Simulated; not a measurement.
# C10H20CoN2O4 at 6 levels of theory: results, times and hardware

C10H20CoN2O4 has 37 atoms, and is taken here as neutral and with spin multiplicity 2. A run at the PBE0-D4/def2-TZVP level (661 basis functions) took 24 s, on one NVIDIA H100 GPU and 2 threads of an AMD EPYC 7R13 (Zen 3).

Neighbour distances include: Co–O 1.88 Å, Co–N 1.95 Å, C–O 1.28 Å, C–C 1.41 to 1.50 Å. Single points, computed with an electronic-structure code. Settings: def2-TZVP (661 functions); unrestricted; no search from other starts; density fitting. Each run used one NVIDIA H100 GPU and 2 threads of an AMD EPYC 7R13 (Zen 3).
- PBE-D4 (started from an earlier run): 10 s; energy −2185.57890 hartree
- r²SCAN-D4 (started from an earlier run): 14 s; energy −2186.30881 hartree
- HF (started from an earlier run): 12 s; energy −2180.43240 hartree
- PBE0-D4: 24 s; energy −2185.59510 hartree
- r²SCANh-D4 (started from an earlier run): 17 s; energy −2186.23484 hartree
- ωB97M-V (started from an earlier run): 33 s; energy −2186.32603 hartree

No ratio to PBE-D4 is drawn for the higher levels, because of different settings or a start from an earlier run. ⟨S²⟩ of the unrestricted determinant reaches 1.24, against 0.75 for a pure spin state.

The PBE0-D4 run was launched with `dft run in.yaml --threads 2 --pin off --events-out ev --progress --plain --max-ram 22528MiB --backend cuda --devices 0, --max-vram 18GiB`.

Times are wall-clock times, each measured once on a host shared with other jobs, which makes it rough. Other jobs may have used the GPU too. The times of the program are those of a development build of December 2026. The results hold for the settings shown, and need not be converged.
